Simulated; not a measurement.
C2H7AlBe at 2 levels of theory: results, times and hardware

C2H7AlBe has 11 atoms, and is taken here as neutral and with spin multiplicity 1. A run at the r²SCAN-D4/def2-SVP level (90 basis functions) took 2.1 s, on 2 threads of an Arm Neoverse V1. Every run below took under ten seconds.

Neighbour distances include: Al–C 1.97 to 2.36 Å, C–C 1.58 Å, Be–C 1.67 to 1.96 Å, Al–H 1.55 Å. Single points, computed with an electronic-structure code. Hardware for each run: 2 threads of an Arm Neoverse V1.

Method     Basis                    Energy (hartree)  Wall time  Notes
r²SCAN-D4  def2-SVP (90 functions)  −337.30487        2.1 s      no search from other starts
HF         STO-3G (31 functions)    −332.28925        0.12 s

No ratio is drawn from the two times, since the runs differ in settings.

The r²SCAN-D4/def2-SVP run was launched with:
    dft run input.yaml --threads 2 --pin off --max-ram 4350MiB --events-out events.jsonl --progress --plain --runs-dir runs

Each time is the wall time of a single run on a host shared with other jobs, which makes it rough. The program was a development build of December 2026, and later builds may differ in speed. Unless noted, its times include a search for a lower state from other starts. The results hold for the settings shown, and need not be converged.
